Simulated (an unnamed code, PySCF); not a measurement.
What B97-D and PBE0 cost for C4H7F3O2

C4H7F3O2 (SMILES COC(F)COC(F)F) has 16 atoms, and is taken here as neutral and with spin multiplicity 1. A TDDFT calculation at the PBE0/def2-SVPD level (251 basis functions) needed 47 s in PySCF, on 1 thread of an Intel Xeon 6975P-C (Granite Rapids).

Neighbour distances: C–F 1.34 to 1.40 Å, C–O 1.36 to 1.42 Å, C–C 1.53 Å, C–H 1.09 to 1.11 Å. TDDFT calculations with polarisability, computed with PySCF 2.14.0 (with in-house routines). Settings: density fitting. Each run used 1 thread of an Intel Xeon 6975P-C (Granite Rapids).

Method  Basis                      Lowest singlet excitation (eV)  HOMO–LUMO gap (eV)  Wall time  Notes
B97-D   6-31G* (140 functions)     8.45                            8.31                20 s       6 singlets and 2 triplets
PBE0    def2-SVPD (251 functions)  8.22                            9.49                47 s       6 singlets and 2 triplets; also fields on a grid

No cost ratio is given, since the runs differ in settings.

Another geometry was used too. Neighbour distances: C–F 1.34 to 1.39 Å, C–O 1.35 to 1.42 Å, C–C 1.53 Å, C–H 1.09 to 1.11 Å. Single point, computed with the unnamed code. Settings: def2-SVP (161 functions); no search from other starts. r²SCAN-D4 result: energy −605.85025 hartree.

The r²SCAN-D4/def2-SVP run was launched with:
    dft run input.yaml --threads 4 --pin off --max-ram 7830MiB --events-out events.jsonl --progress --plain --runs-dir runs

Each time is the wall time of a single run on a shared host, where other jobs can slow it. The unnamed code was a development build of December 2026. Results belong to these settings; their convergence is not shown here.
